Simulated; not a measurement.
# What r²SCAN and CCSD(T) cost for C3H3BrClF

C3H3BrClF (SMILES FC(=CCl)CBr) has 9 atoms, and is taken here as neutral and with spin multiplicity 1. A run at the CCSD(T)/def2-SVP level (121 basis functions) took 27 s, on 2 threads of an Intel Xeon at 2.7 GHz. Every run below took under a minute.

Neighbour distances include: C–Br 1.95 Å, C–Cl 1.73 Å, C–F 1.35 Å, C–C 1.35 to 1.50 Å. Single points, run with an electronic-structure code. Each one ran with 2 threads of an Intel Xeon at 2.7 GHz.

| Method | Basis | Energy (hartree) | Correlation energy (hartree) | HOMO–LUMO gap (eV) | Dipole (D) | Wall time | Notes |
| --- | --- | --- | --- | --- | --- | --- | --- |
| PBE0 | def2-SVPD (175 functions) | −3249.01598 | – | 6.62 | 1.55 | 7.2 s | also forces |
| MP2 | def2-TZVPP (256 functions) | −3247.96446 | −1.19789 | – | – | 13 s | 18 frozen orbitals |
| CCSD(T) | def2-SVP (121 functions) | −3247.05027 | −1.01597 | – | – | 27 s | 18 frozen orbitals |

No ratio to PBE0/def2-SVPD is drawn for MP2/def2-TZVPP or CCSD(T)/def2-SVP, since the runs differ in settings.

Another geometry was used too. Neighbour distances include: C–Br 1.93 Å, C–Cl 1.71 Å, C–F 1.35 Å, C–C 1.33 to 1.49 Å. Single point, computed with an electronic-structure code. Settings: def2-SVP (121 functions); no search from other starts. r²SCAN-D4 took 2.8 s on 2 threads of an Intel Xeon at 2.7 GHz. Result: energy −3249.52314 hartree.

The CCSD(T)/def2-SVP run was launched with `dft run input.yaml --threads 2 --pin off --max-ram 4350MiB --events-out events.jsonl --progress --plain --runs-dir runs`.

Each time is the wall time of a single run on a host shared with other jobs, which makes it rough. The program was a development build of December 2026, and later builds may differ in speed. Unless noted, its times include a search for a lower state from other starts. Results belong to these settings; their convergence is not shown here.
